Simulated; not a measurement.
# What PBE and BHLYP cost for CH7ClO2Si2

CH7ClO2Si2 (SMILES OC[Si](O)([SiH3])Cl) has 13 atoms, and is taken here as neutral and with spin multiplicity 1. A geometry optimisation at the BHLYP-D4/def2-SVP level (131 basis functions) finished in 94 s, on 2 threads of an Intel Xeon Platinum 8259CL (Cascade Lake).

Neighbour distances at the start include: Si–Cl 2.03 Å, Si–Si 2.35 Å, Si–O 1.68 Å, Si–C 1.88 Å. Geometry optimisations, run with an electronic-structure code. Settings: def2-SVP (131 functions).
- PBE-D4: 57 s on 2 threads of an Arm Neoverse V2; energy −1230.86360 hartree, dipole 2.21 D
- BHLYP-D4: 94 s on 2 threads of an Intel Xeon Platinum 8259CL (Cascade Lake); energy −1231.47259 hartree, dipole 2.56 D

No cost ratio is given, since the runs differ in hardware.

The BHLYP-D4 run was launched with `dft run input.yaml --threads 2 --pin off --max-ram 3072MiB --backend cpu --events-out ev --progress --plain --runs-dir out`.

Each time is the wall time of a single run on a shared host, where other jobs can slow it. The times of the program are those of a development build of December 2026. Unless noted, its times include a search for a lower state from other starts. The results hold for the settings shown, and need not be converged.
